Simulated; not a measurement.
# How long does r²SCAN take for Si2H2BrClF?

Si2H2BrClF (SMILES F[Si+](Cl)[SiH2]Br) has 7 atoms, and is taken here with a charge of +1 and with spin multiplicity 1. A run at the r²SCAN-D4/def2-SVP level (110 basis functions) needed 2.4 s, on 2 threads of an Intel Xeon Platinum 8375C (Ice Lake). Every run below took under ten seconds.

Neighbour distances include: Si–Br 2.19 Å, Si–Cl 1.94 Å, Si–Si 2.38 Å, Si–F 1.59 Å. Single points, run with an electronic-structure code. Each one ran with 2 threads of an Intel Xeon Platinum 8375C (Ice Lake).
- r²SCAN-D4 (def2-SVP, 110 functions; no search from other starts): 2.4 s; energy −3713.35731 hartree, HOMO–LUMO gap 2.89 eV
- HF (STO-3G, 52 functions): 0.34 s; energy −3669.54854 hartree

No ratio is drawn from the two times, since the runs differ in settings.

The r²SCAN-D4/def2-SVP run was launched with `dft run input.yaml --threads 2 --pin off --max-ram 4350MiB --events-out events.jsonl --progress --plain --runs-dir runs`.

Each time is the wall time of a single run on a host shared with other jobs, which makes it rough. The program was a development build of December 2026, and later builds may differ in speed. Unless noted, its times include a search for a lower state from other starts. The results hold for the settings shown, and need not be converged.
